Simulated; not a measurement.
# The cost of calculations on Ba2Te

Ba2Te has 3 atoms, and is taken here as neutral and with spin multiplicity 5, which need not be its ground state. A run at the CCSD(T)/def2-TZVPP level (130 basis functions) needed 33 s, on 4 threads of an Arm Neoverse V1, building on an earlier run. Every run below took under a minute.

Neighbour distances: Ba–Ba 4.03 Å, Ba–Te 3.44 Å. Single points, run with an electronic-structure code. Settings: unrestricted; no search from other starts; core potential; started from an earlier run. Each one ran with 4 threads of an Arm Neoverse V1.

| Method | Basis | Energy (hartree) | Correlation energy (hartree) | Wall time | Notes |
| --- | --- | --- | --- | --- | --- |
| PBE-D4 | def2-TZVP (130 functions) | −319.01390 | – | 3.1 s |  |
| r²SCAN-D4 | def2-TZVP (130 functions) | −319.11138 | – | 16 s |  |
| HF | def2-TZVP (130 functions) | −317.26606 | – | 2.4 s |  |
| B3LYP-D4 | def2-TZVP (130 functions) | −319.09171 | – | 8.5 s |  |
| HSE06-D4 | def2-TZVP (130 functions) | −318.98905 | – | 4.3 s |  |
| PBE0-D4 | def2-TZVP (130 functions) | −318.99189 | – | 8.5 s |  |
| MP2 | def2-TZVP (130 functions) | −317.99940 | −0.73332 | 2.3 s | 4 frozen orbitals |
| RPA@PBE | def2-TZVP (130 functions) | −318.30631 | −1.07667 | 4.9 s | 4 frozen orbitals |
| CCSD(T) | def2-TZVPP (130 functions) | −318.02857 | −0.76249 | 33 s | 4 frozen orbitals |

No ratio to PBE-D4/def2-TZVP is drawn for the higher levels, because of different settings or a start from an earlier run.

The CCSD(T)/def2-TZVPP run was launched with `dft run in.yaml --threads 4 --pin off --events-out ev --progress --plain --max-ram 3916MiB`.

Times are wall-clock times, each measured once on a shared host, where other jobs can slow it. The program was a development build of December 2026, and later builds may differ in speed. The results hold for the settings shown, and need not be converged.
